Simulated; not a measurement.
What HF and r²SCAN cost for CH5AlOS

CH5AlOS (SMILES C[S+]1[O][AlH2-]1) has 9 atoms, and is taken here as neutral and with spin multiplicity 1. A run at the r²SCAN-D4/def2-SVP level (89 basis functions) needed 6.1 s, on 1 thread of an Intel Xeon at 2.5 GHz (Skylake/Cascade Lake). Every run below took under ten seconds.

Neighbour distances include: Al–S 2.40 Å, S–O 1.68 Å, C–S 1.81 Å, Al–O 1.72 Å. Single points, run with an electronic-structure code. Each one ran with 1 thread of an Intel Xeon at 2.5 GHz (Skylake/Cascade Lake).

Method     Basis                    Energy (hartree)  Wall time  Notes
r²SCAN-D4  def2-SVP (89 functions)  −756.55195        6.1 s      no search from other starts
HF         STO-3G (33 functions)    −746.35692        2.3 s

No cost ratio is given, since the runs differ in settings. A busy host probably lengthened the runs of r²SCAN-D4/def2-SVP and HF/STO-3G.

The r²SCAN-D4/def2-SVP run was launched with:
    dft run input.yaml --threads 1 --pin off --max-ram 2610MiB --events-out events.jsonl --progress --plain --runs-dir runs

Times are wall-clock times, each measured once on a shared host, where other jobs can slow it. The program was a development build of December 2026, and later builds may differ in speed. Unless noted, its times include a search for a lower state from other starts. The results hold for the settings shown, and need not be converged.
